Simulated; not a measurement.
# What HF and r²SCAN cost for C2NZn

C2NZn has 4 atoms, and is taken here with a charge of −1 and with spin multiplicity 1. A run at the r²SCAN-D4/def2-SVPD level (94 basis functions) needed 3.6 s, on 1 thread of an Arm Neoverse V2. Every run below took under ten seconds.

Neighbour distances: Zn–N 2.16 Å, Zn–C 2.11 Å, C–N 1.25 Å, C–C 1.33 Å. Single points, run with an electronic-structure code. Each one ran with 1 thread of an Arm Neoverse V2.

| Method | Basis | Energy (hartree) | Wall time | Notes |
| --- | --- | --- | --- | --- |
| r²SCAN-D4 | def2-SVPD (94 functions) | −1909.74414 | 3.6 s | no search from other starts |
| HF | STO-3G (33 functions) | −1885.36773 | 1.6 s |  |

No cost ratio is given, since the runs differ in settings.

The r²SCAN-D4/def2-SVPD run was launched with `dft run input.yaml --threads 1 --pin off --max-ram 2610MiB --events-out events.jsonl --progress --plain --runs-dir runs`.

Times are wall-clock times, each measured once on a host shared with other jobs, which makes it rough. The times of the program are those of a development build of December 2026. Unless noted, its times include a search for a lower state from other starts. The results hold for the settings shown, and need not be converged.
